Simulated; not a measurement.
# Timings for C5H2N4: r²SCAN, CCSD(T) and more

C5H2N4 (SMILES N#Cc1cnc(C#N)[nH]1) has 11 atoms, and is taken here as neutral and with spin multiplicity 1. A run at the CCSD(T)/def2-SVP level (136 basis functions) needed 38 s, on 2 threads of an Intel Xeon Platinum 8488C (Sapphire Rapids). Every run below took under a minute.

Neighbour distances: C–N 1.16 to 1.38 Å, C–C 1.39 to 1.43 Å, N–H 1.01 Å, C–H 1.09 Å. Single points, run with an electronic-structure code. Each run used 2 threads of an Intel Xeon Platinum 8488C (Sapphire Rapids).
- MP2 (def2-TZVPP, 307 functions; 9 frozen orbitals): 14 s; energy −409.94474 hartree, correlation energy −1.53060 hartree
- CCSD(T) (def2-SVP, 136 functions; 9 frozen orbitals): 38 s; energy −409.28333 hartree, correlation energy −1.33474 hartree

No ratio is drawn from the two times, since the runs differ in settings.

Another geometry was used too. Neighbour distances: C–N 1.15 to 1.37 Å, C–C 1.39 to 1.41 Å, N–H 1.01 Å, C–H 1.07 Å. Single point, run with an electronic-structure code. Settings: def2-SVP (136 functions); no search from other starts. r²SCAN-D4 took 1.8 s on 2 threads of an Intel Xeon Platinum 8488C (Sapphire Rapids). Result: energy −410.16489 hartree, HOMO–LUMO gap 4.11 eV.

The CCSD(T)/def2-SVP run was launched with `dft run input.yaml --threads 2 --pin off --max-ram 5220MiB --events-out events.jsonl --progress --plain --runs-dir runs`.

Times are wall-clock times, each measured once on a host shared with other jobs, which makes it rough. The times of the program are those of a development build of December 2026. Unless noted, its times include a search for a lower state from other starts. The results hold for the settings shown, and need not be converged.
